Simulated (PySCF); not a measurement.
# What revPBE and PBE0 cost for C4H7NSeSi

C4H7NSeSi (SMILES [SiH3]Cc1cnc[se]1) has 14 atoms, and is taken here as neutral and with spin multiplicity 1. A TDDFT calculation at the PBE0/def2-SVPD level (221 basis functions) needed 41 s in PySCF, on 1 thread of an Arm Neoverse V2. Every run below took under a minute.

Neighbour distances include: C–Se 1.88 to 1.89 Å, Si–C 1.92 Å, C–N 1.27 to 1.35 Å, C–C 1.36 to 1.48 Å. TDDFT calculations with polarisability, run with PySCF 2.14.0 (with in-house routines). Settings: density fitting. Each run used 1 thread of an Arm Neoverse V2.
- revPBE (pcSseg-1, 185 functions; 1 singlet): 30 s; lowest singlet excitation 4.59 eV, HOMO–LUMO gap 4.04 eV
- PBE0 (def2-SVPD, 221 functions; 6 singlets and 2 triplets): 41 s; lowest singlet excitation 4.94 eV, HOMO–LUMO gap 5.82 eV

No cost ratio is given, since the runs differ in settings.

Times are wall-clock times, each measured once on a shared host, where other jobs can slow it. The results hold for the settings shown, and need not be converged.
